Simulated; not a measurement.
# What HF and r²SCAN cost for C3H12B2N2

C3H12B2N2 (SMILES BN(C)BNCC) has 19 atoms, and is taken here as neutral and with spin multiplicity 1. A run at the r²SCAN-D4/def2-SVP level (158 basis functions) needed 2.3 s, on 4 threads of an Arm Neoverse V1. Every run below took under ten seconds.

Neighbour distances include: C–N 1.44 to 1.46 Å, C–C 1.53 Å, B–N 1.39 to 1.45 Å, N–H 1.01 Å. Single points, run with an electronic-structure code. Each one ran with 4 threads of an Arm Neoverse V1.

| Method | Basis | Energy (hartree) | Wall time | Notes |
| --- | --- | --- | --- | --- |
| r²SCAN-D4 | def2-SVP (158 functions) | −280.45477 | 2.3 s | no search from other starts |
| HF | STO-3G (47 functions) | −275.57206 | 0.20 s |  |

No ratio is drawn from the two times, since the runs differ in settings.

The r²SCAN-D4/def2-SVP run was launched with `dft run input.yaml --threads 4 --pin off --max-ram 7830MiB --events-out events.jsonl --progress --plain --runs-dir runs`.

Times are wall-clock times, each measured once on a shared host, where other jobs can slow it. The program was a development build of December 2026, and later builds may differ in speed. Unless noted, its times include a search for a lower state from other starts. Results belong to these settings; their convergence is not shown here.
